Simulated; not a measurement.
Timings for CB4: PBE, PBE0 and more

CB4 has 5 atoms, and is taken here with a charge of +1 and with spin multiplicity 2. A run at the PBE0-D4/def2-TZVP level (155 basis functions) needed 25 s, on 4 threads of an Arm Neoverse V2, building on an earlier run. Every run below took under a minute.

Neighbour distances: B–C 1.39 to 1.41 Å, B–B 1.58 to 1.60 Å. Single points, computed with an electronic-structure code. Settings: def2-TZVP (155 functions); unrestricted; no search from other starts; started from an earlier run. Each one ran with 4 threads of an Arm Neoverse V2.

Method      Energy (hartree)  Wall time  Notes
PBE-D4      −136.65811        17 s       also forces
r²SCAN-D4   −136.78455        23 s
PBE0-D4     −136.66757        25 s
r²SCANh-D4  −136.77635        40 s
ωB97M-V     −136.78703        31 s

No ratio to PBE-D4 is drawn for the higher levels, since the runs differ in settings. ⟨S²⟩ of the unrestricted determinant reaches 2.31, against 0.75 for a pure spin state.

The PBE0-D4 run was launched with:
    dft run in.yaml --threads 4 --pin off --events-out ev --progress --plain --max-ram 3916MiB

Times are wall-clock times, each measured once on a host shared with other jobs, which makes it rough. The times of the program are those of a development build of December 2026. Results belong to these settings; their convergence is not shown here.
